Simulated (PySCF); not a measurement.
What PBE and B3LYP cost for CHNOZn

CHNOZn has 5 atoms, and is taken here with a charge of +2 and with spin multiplicity 1. A run at the B3LYP-D3(BJ)/def2-TZVP level (147 basis functions) finished in 2.7 s in PySCF, on 1 thread of an Intel Xeon 6975P-C (Granite Rapids). Every run below took under ten seconds.

Neighbour distances: Zn–O 1.82 Å, C–O 1.23 Å, C–N 1.15 Å, N–H 1.02 Å. Single points, computed with PySCF 2.14.0 (with in-house routines). Settings: def2-TZVP (147 functions); density fitting. Hardware for each run: 1 thread of an Intel Xeon 6975P-C (Granite Rapids).

Method        Energy (hartree)  HOMO–LUMO gap (eV)  Wall time
OPBE          −1947.74671       1.46                5.5 s
PBE-D3(BJ)    −1946.86902       1.18                5.5 s
M06-L         −1947.25366       2.13                7.5 s
B3LYP-D3(BJ)  −1947.37234       2.73                2.7 s
HSE06         −1946.90377       2.66                6.5 s
PBE0-D3(BJ)   −1946.89138       3.46                2.3 s

At the same numerical settings on the same kind of machine, HSE06 took about 1.2 times as long as PBE-D3(BJ). No ratio to PBE-D3(BJ) is drawn for M06-L, B3LYP-D3(BJ) or PBE0-D3(BJ), because of different settings or a very short run.

Times are wall-clock times, each measured once on a host shared with other jobs, which makes it rough. The results hold for the settings shown, and need not be converged.
